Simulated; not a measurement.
# CoNH3: results and run times by method

CoNH3 has 5 atoms, and is taken here with a charge of +1 and with spin multiplicity 1. A run at the CCSDT(Q)/def2-SVP level (60 basis functions) needed 27 s, on one NVIDIA H100 GPU and 2 threads of an AMD EPYC 7R13 (Zen 3). Every run below took under five minutes.

Neighbour distances: Co–N 2.02 Å, N–H 1.02 Å. Single points, computed with an electronic-structure code. Settings: def2-SVP (60 functions).

| Method | Energy (hartree) | Correlation energy (hartree) | Wall time | Hardware | Notes |
| --- | --- | --- | --- | --- | --- |
| PBE | −1438.49727 | – | 52 s | 1 thread, AMD EPYC 7R13 (Zen 3) | unrestricted |
| r²SCAN | −1438.75598 | – | 2.4 min | 1 thread, AMD EPYC 7R13 (Zen 3) | unrestricted |
| HF | −1437.09985 | – | 29 s | 1 thread, AMD EPYC 7R13 (Zen 3) | unrestricted |
| B3LYP | −1438.85581 | – | 30 s | 1 thread, AMD EPYC 7R13 (Zen 3) | unrestricted |
| PBE0 | −1438.51879 | – | 43 s | 1 thread, AMD EPYC 7R13 (Zen 3) | unrestricted |
| ωB97M-V | −1438.70986 | – | 2.9 min | 1 thread, AMD EPYC 7R13 (Zen 3) | unrestricted |
| B2PLYP | −1438.44244 | – | 1.9 min | 1 thread, AMD EPYC 7R13 (Zen 3) | 10 frozen orbitals; unrestricted |
| RPA@PBE | −1437.66541 | −0.61156 | 70 s | 1 thread, AMD EPYC 7R13 (Zen 3) | 10 frozen orbitals; unrestricted |
| CCSD(T) | −1437.44598 | −0.42506 | 15 s | 1 thread, AMD EPYC 7R13 (Zen 3) | 10 frozen orbitals |
| CCSDT(Q) | −1437.46160 | −0.44067 | 27 s | 1 × NVIDIA H100 + 2 threads, AMD EPYC 7R13 (Zen 3) | 10 frozen orbitals |

No ratio to PBE is drawn for the higher levels, because of different hardware or settings or searches for a lower state. ⟨S²⟩ of the unrestricted determinant reaches 1.93, against 0.00 for a pure spin state. CCSDT(Q) lies 15.62 millihartree below CCSD(T).

The CCSDT(Q) run was launched with `dft run in.yaml --threads 2 --pin off --events-out ev --progress --plain --max-ram 16896MiB --backend cuda --devices 0, --max-vram 18GiB`.

Each time is the wall time of a single run on a host shared with other jobs, which makes it rough. Other jobs may have used the GPU too. The times of the program are those of a development build of December 2026. Unless noted, its times include a search for a lower state from other starts. The results hold for the settings shown, and need not be converged.
